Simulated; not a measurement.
# BSiH7O7 at 10 levels of theory: results, times and hardware

BSiH7O7 has 16 atoms, and is taken here as neutral and with spin multiplicity 1. A run at the CCSD(T)/def2-TZVP level (314 basis functions) finished in 5.3 min, on 8 threads of an Intel Xeon 6975P-C (Granite Rapids). Every run below took under ten minutes.

Neighbour distances: Si–O 1.64 to 1.66 Å, B–O 1.38 to 1.69 Å, O–H 0.96 to 1.21 Å. The geometry comes from a search for a transition state. Single points, computed with an electronic-structure code. Each one ran with 8 threads of an Intel Xeon 6975P-C (Granite Rapids).

| Method | Basis | Energy (hartree) | Dipole (D) | Wall time | Notes |
| --- | --- | --- | --- | --- | --- |
| LDA | def2-TZVPP | −840.56749 | 1.73 | 2.1 s | also forces |
| PBE-D4 | def2-TZVPP | −845.00876 | 1.66 | 2.9 s | also forces |
| B97M-V | def2-TZVPP | −845.51394 | 1.66 | 7.9 s | also forces |
| r²SCAN-D4 | def2-TZVPP | −845.45771 | 1.68 | 4.9 s | also forces |
| B3LYP-D4 | def2-TZVPP | −845.78622 | 1.70 | 6.3 s | also forces |
| PBE0-D4 | def2-TZVPP | −845.03706 | 1.69 | 5.8 s | also forces |
| ωB97M-V | def2-TZVPP | −845.57211 | 1.70 | 10 s | also forces |
| B2PLYP | def2-TZVPP | −845.27044 | – | 8.3 s |  |
| MP2 | def2-TZVPP | −844.27001 | – | 6.6 s |  |
| CCSD(T) | def2-TZVP (314 functions) | −844.32063 | – | 5.3 min |  |

At the same numerical settings on the same kind of machine, r²SCAN-D4/def2-TZVPP took about 1.7 times as long as PBE-D4/def2-TZVPP, and ωB97M-V/def2-TZVPP about 3.6 times. No ratio to PBE-D4/def2-TZVPP is drawn for B2PLYP/def2-TZVPP, MP2/def2-TZVPP or CCSD(T)/def2-TZVP, since the runs differ in settings.

The CCSD(T)/def2-TZVP run was launched with `dft run input.yaml --threads 8 --pin off --max-ram 18432MiB --backend cpu --events-out ev --progress --plain --runs-dir out`.

Times are wall-clock times, each measured once on a host shared with other jobs, which makes it rough. The program was a development build of December 2026, and later builds may differ in speed. Unless noted, its times include a search for a lower state from other starts. The results hold for the settings shown, and need not be converged.
